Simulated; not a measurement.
# What LDA and r²SCAN cost for YbRu

The system is a crystal of composition YbRu. A run at the r²SCAN level (2 atoms, 10×10×10 k mesh) took 3.6 s, on 2 threads of an Intel Xeon 6975P-C (Granite Rapids). Every run below took under ten seconds.

Cell: 2 atoms, space group Pm-3m, edges of 3.356 Å, angles of 90°, 18.90 Å³ per atom. Single points with forces, stress and populations, run with an electronic-structure code. Settings: a 10×10×10 k mesh; no spin polarisation. Each run used 2 threads of an Intel Xeon 6975P-C (Granite Rapids).

| Method | Basis | Gap (eV) | Pressure (GPa) | Wall time | Notes |
| --- | --- | --- | --- | --- | --- |
| LDA | PAW, 420 eV | none | −10.2 | 1.3 s |  |
| PBEsol | PAW, 420 eV | none | −6.0 | 1.3 s |  |
| r²SCAN | PAW, 500 eV | none | −3.0 | 3.6 s | also fields on a grid |

No ratio to LDA is drawn for r²SCAN, since the runs differ in settings.

The r²SCAN run was launched with `dft run input.yaml --threads 2 --pin off --max-ram 2662MiB --backend cpu --events-out ev --progress --plain --runs-dir out`.

Each time is the wall time of a single run on a shared host, where other jobs can slow it. The times of the program are those of a development build of December 2026. The results hold for the settings shown, and need not be converged.
